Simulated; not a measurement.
# What PBEsol and HSE06 cost for Ga48CN46

The system is a supercell of composition Ga48CN46 with a charge of −1 per cell. A run at the HSE06 level (95 atoms, 1×1×1 shifted k mesh) took 71 s, on one NVIDIA GB200 GPU and 8 threads of an Arm Neoverse V2.

Cell: 95 atoms, edges of 9.548, 11.025 and 10.371 Å, angles of 90°, 11.49 Å³ per atom. Single point with forces, populations and analysis of states, computed with an electronic-structure code. Settings: plane waves to 420 eV with PAW; a 1×1×1 shifted k mesh; spin-polarised; symmetry off. HSE06 took 71 s on one NVIDIA GB200 GPU and 8 threads of an Arm Neoverse V2. Result: gap 1.08 eV, largest force 0.159 eV/Å, net moment 1.00 μB.

Starting cell: 95 atoms, edges of 9.548, 11.025 and 10.371 Å, angles of 90°, 11.49 Å³ per atom. Its atoms' positions may differ from those above. Relaxation of the atoms, run with an electronic-structure code. Further output: populations. Settings: plane waves to 420 eV with PAW; a 1×1×1 shifted k mesh; spin-polarised; symmetry off. PBEsol took 6.3 s on one NVIDIA GB200 GPU and 8 threads of an Arm Neoverse V2. Result: gap 0.30 eV, net moment 1.00 μB.

The HSE06 run was launched with `dft run in.yaml --threads 8 --pin off --max-ram 118750MiB --runs-dir r --events-out ev --progress --plain --backend cuda --devices 0, --max-vram 170GiB`.

Times are wall-clock times, each measured once on a shared host, where other jobs can slow it. Other jobs may have used the GPU too. The program was a development build of December 2026, and later builds may differ in speed. With spin, its times can include a search for a lower state. Gaps lie between the cell's highest filled and lowest empty level on the k mesh. Results belong to these settings; their convergence is not shown here.
